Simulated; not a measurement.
# Timings for GaAlSi2H3Cl: HF and r²SCAN

GaAlSi2H3Cl has 8 atoms, and is taken here as neutral and with spin multiplicity 1. A run at the r²SCAN-D4/def2-SVP level (119 basis functions) finished in 3.6 s, on 2 threads of an Intel Xeon Platinum 8259CL (Cascade Lake). Every run below took under ten seconds.

Neighbour distances include: Ga–Cl 2.37 Å, Ga–Al 2.99 Å, Al–Cl 2.30 Å, Si–Si 2.20 Å. Single points, computed with an electronic-structure code. Each one ran with 2 threads of an Intel Xeon Platinum 8259CL (Cascade Lake).

| Method | Basis | Energy (hartree) | HOMO–LUMO gap (eV) | Wall time | Notes |
| --- | --- | --- | --- | --- | --- |
| r²SCAN-D4 | def2-SVP (119 functions) | −3207.48911 | 1.71 | 3.6 s | no search from other starts |
| HF | STO-3G (57 functions) | −3167.23284 | – | 3.0 s |  |

No ratio is drawn from the two times, since the runs differ in settings.

The r²SCAN-D4/def2-SVP run was launched with `dft run input.yaml --threads 2 --pin off --max-ram 4350MiB --events-out events.jsonl --progress --plain --runs-dir runs`.

Each time is the wall time of a single run on a host shared with other jobs, which makes it rough. The program was a development build of December 2026, and later builds may differ in speed. Unless noted, its times include a search for a lower state from other starts. Results belong to these settings; their convergence is not shown here.
